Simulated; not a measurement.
How long does PBE0 take for Sn2O2?

Sn2O2 has 4 atoms, and is taken here as neutral and with spin multiplicity 1. A run at the PBE0-D4/def2-TZVPD level (192 basis functions) needed 2.2 s, on 4 threads of an Arm Neoverse V2. Every run below took under ten seconds.

Neighbour distances: Sn–Sn 3.10 Å, Sn–O 2.06 Å. Single points, run with an electronic-structure code. Settings: def2-TZVPD (192 functions); no search from other starts; core potential. Hardware for each run: 4 threads of an Arm Neoverse V2.

Method     Energy (hartree)  HOMO–LUMO gap (eV)  Wall time  Notes
PBE-D4     −579.08354        2.67                1.8 s      started from an earlier run
r²SCAN-D4  −579.31414        3.00                3.2 s      started from an earlier run
PBE0-D4    −579.07164        4.39                2.2 s

No ratio to PBE-D4 is drawn for r²SCAN-D4 or PBE0-D4, because of different settings or a start from an earlier run.

The PBE0-D4 run was launched with:
    dft run in.yaml --threads 4 --pin off --events-out ev --progress --plain --max-ram 4787MiB

Times are wall-clock times, each measured once on a shared host, where other jobs can slow it. The times of the program are those of a development build of December 2026. Results belong to these settings; their convergence is not shown here.
